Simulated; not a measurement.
# SiNHClF2: results and run times by method

SiNHClF2 (SMILES [NH][Si](F)(F)Cl) has 6 atoms, and is taken here as neutral and with spin multiplicity 2. A run at the CCSD(T)/cc-pVDZ level (83 basis functions) needed 72 s, on 1 thread of an Arm Neoverse V2. Every run below took under five minutes.

Neighbour distances: Si–Cl 2.02 Å, Si–F 1.57 to 1.58 Å, Si–N 1.72 Å, N–H 1.02 Å. Single points, computed with an electronic-structure code. Settings: cc-pVDZ (83 functions); unrestricted. Each one ran with 1 thread of an Arm Neoverse V2.

| Method | Energy (hartree) | Correlation energy (hartree) | Wall time | Notes |
| --- | --- | --- | --- | --- |
| PBE | −1004.25928 | – | 11 s |  |
| revPBE | −1004.61390 | – | 11 s |  |
| r²SCAN | −1004.69660 | – | 28 s |  |
| HF | −1002.50305 | – | 5.1 s |  |
| B3LYP | −1004.88229 | – | 16 s |  |
| BHLYP | −1004.76401 | – | 16 s |  |
| PBE0 | −1004.33356 | – | 17 s |  |
| MP2 | −1003.22547 | −0.72242 | 4.5 s | 13 frozen orbitals |
| CCSD(T) | −1003.27002 | −0.76697 | 72 s | 13 frozen orbitals |

No ratio to PBE is drawn for the higher levels, because of different settings or searches for a lower state. MP2 gives 94 % of the correlation energy of CCSD(T).

The CCSD(T) run was launched with `dft run input.yaml --threads 1 --pin off --max-ram 2610MiB --events-out events.jsonl --progress --plain --runs-dir runs`.

Times are wall-clock times, each measured once on a shared host, where other jobs can slow it. The times of the program are those of a development build of December 2026. Unless noted, its times include a search for a lower state from other starts. Results belong to these settings; their convergence is not shown here.
